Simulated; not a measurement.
# How long does HSE06 take for Sn26H33?

Sn26H33 has 59 atoms, and is taken here with a charge of +2 and with spin multiplicity 2. A run at the HSE06-D4/def2-SVP level (841 basis functions) took 55 s, on one NVIDIA H100 GPU and 11 threads of an AMD EPYC 7R13 (Zen 3), building on an earlier run. Every run below took under a minute.

Neighbour distances: Sn–Sn 2.78 to 2.88 Å, Sn–H 1.71 to 1.73 Å. Single points, computed with an electronic-structure code. Settings: def2-SVP (841 functions); unrestricted; no search from other starts; density fitting; core potential. Hardware for each run: one NVIDIA H100 GPU and 11 threads of an AMD EPYC 7R13 (Zen 3).

| Method | Energy (hartree) | Wall time | Notes |
| --- | --- | --- | --- |
| PBE-D4 | −5591.61398 | 14 s | started from an earlier run |
| HSE06-D4 | −5591.86898 | 55 s | started from an earlier run |
| PBE0-D4 | −5591.90903 | 44 s |  |

No ratio to PBE-D4 is drawn for HSE06-D4 or PBE0-D4, because of different settings or a start from an earlier run.

The HSE06-D4 run was launched with `dft run in.yaml --threads 11 --pin off --events-out ev --progress --plain --max-ram 166912MiB --backend cuda --devices 0, --max-vram 75GiB`.

Each time is the wall time of a single run on a shared host, where other jobs can slow it. The times of the program are those of a development build of December 2026. The results hold for the settings shown, and need not be converged.
